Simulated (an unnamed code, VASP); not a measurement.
# The cost of calculations on NiAuO2

The system is a crystal of composition NiAuO2. A run at the r²SCAN level (8 atoms, 14×14×3 k mesh) finished in 67 min in VASP, with 1 MPI rank on an Intel Xeon.

Cell: 8 atoms, space group P6_3/mmc, edges of 2.954, 2.954 and 12.068 Å, angles of 90°, 90° and 120°, 11.40 Å³ per atom. Single point with forces, DOS, populations and fields on a grid, computed with the unnamed code. Settings: plane waves to 420 eV with PAW; a 12×12×2 k mesh; spin-polarised; started from an earlier run; PBE. Result: no gap, largest force 0.266 eV/Å, net moment 1.98 μB.

Another cell: 8 atoms, space group P6_3/mmc, edges of 2.819, 2.820 and 12.074 Å, angles of 90°, 90° and 120°, 10.39 Å³ per atom. Single point with forces and stress, run with VASP 6.6.1. Settings: plane waves to 660 eV with PAW (Au, Ni, O); a 14×14×3 k mesh; no spin polarisation. r²SCAN took 67 min with 1 MPI rank on an Intel Xeon. Result: no gap, pressure 22.3 GPa, largest force 1.818 eV/Å.

The forces show that the atoms are well away from equilibrium. The time of r²SCAN includes a first step with PBE, which took 21 min.

Each step of the r²SCAN run was launched with `mpirun -np 1 vasp_std > vasp.out`.

Each time is the wall time of a single run on a host shared with other jobs, which makes it rough. The results hold for the settings shown, and need not be converged.
